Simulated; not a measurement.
# C4H2BrFSe: results and run times by method

C4H2BrFSe (SMILES Fc1ccc(Br)[se]1) has 9 atoms, and is taken here as neutral and with spin multiplicity 1. A run at the CCSD(T)/def2-SVP level (144 basis functions) needed 2.0 min, on 2 threads of an Intel Xeon at 2.5 GHz (Skylake/Cascade Lake).

Neighbour distances include: C–Br 1.86 Å, C–Se 1.87 Å, C–F 1.32 Å, C–C 1.36 to 1.43 Å. Single points, run with an electronic-structure code. Each run used 2 threads of an Intel Xeon at 2.5 GHz (Skylake/Cascade Lake).

| Method | Basis | Energy (hartree) | Correlation energy (hartree) | Wall time | Notes |
| --- | --- | --- | --- | --- | --- |
| MP2 | def2-TZVPP (279 functions) | −5225.80160 | −1.42274 | 43 s | 23 frozen orbitals |
| CCSD(T) | def2-SVP (144 functions) | −5224.69050 | −1.22396 | 2.0 min | 23 frozen orbitals |

No cost ratio is given, since the runs differ in settings.

Another geometry was used too. Neighbour distances include: C–Br 1.88 Å, C–Se 1.87 to 1.88 Å, C–F 1.33 Å, C–C 1.35 to 1.42 Å. Single point, run with an electronic-structure code. Settings: def2-SVP (144 functions); no search from other starts. r²SCAN-D4 took 7.5 s on 2 threads of an Intel Xeon at 2.5 GHz (Skylake/Cascade Lake). Result: energy −5228.20704 hartree, HOMO–LUMO gap 4.16 eV.

The CCSD(T)/def2-SVP run was launched with `dft run input.yaml --threads 2 --pin off --max-ram 5220MiB --events-out events.jsonl --progress --plain --runs-dir runs`.

Times are wall-clock times, each measured once on a shared host, where other jobs can slow it. The times of the program are those of a development build of December 2026. Unless noted, its times include a search for a lower state from other starts. The results hold for the settings shown, and need not be converged.
